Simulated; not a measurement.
# The cost of calculations on SnSi2H4F

SnSi2H4F has 8 atoms, and is taken here with a charge of +1 and with spin multiplicity 1. A run at the r²SCAN-D4/def2-SVP level (96 basis functions) took 6.0 s, on 1 thread of an Arm Neoverse N1. Every run below took under ten seconds.

Neighbour distances: Sn–Si 2.81 to 2.90 Å, Si–F 1.62 Å, Sn–H 1.98 Å, Si–H 1.47 to 1.49 Å. Single points, computed with an electronic-structure code. Each one ran with 1 thread of an Arm Neoverse N1.

| Method | Basis | Energy (hartree) | HOMO–LUMO gap (eV) | Wall time | Notes |
| --- | --- | --- | --- | --- | --- |
| r²SCAN-D4 | def2-SVP (96 functions) | −894.89753 | 1.39 | 6.0 s | no search from other starts; core potential |
| HF | STO-3G (54 functions) | −6634.55489 | – | 1.5 s |  |

No cost ratio is given, since the runs differ in settings.

The r²SCAN-D4/def2-SVP run was launched with `dft run input.yaml --threads 1 --pin off --max-ram 2610MiB --events-out events.jsonl --progress --plain --runs-dir runs`.

Times are wall-clock times, each measured once on a host shared with other jobs, which makes it rough. The program was a development build of December 2026, and later builds may differ in speed. Unless noted, its times include a search for a lower state from other starts. Results belong to these settings; their convergence is not shown here.
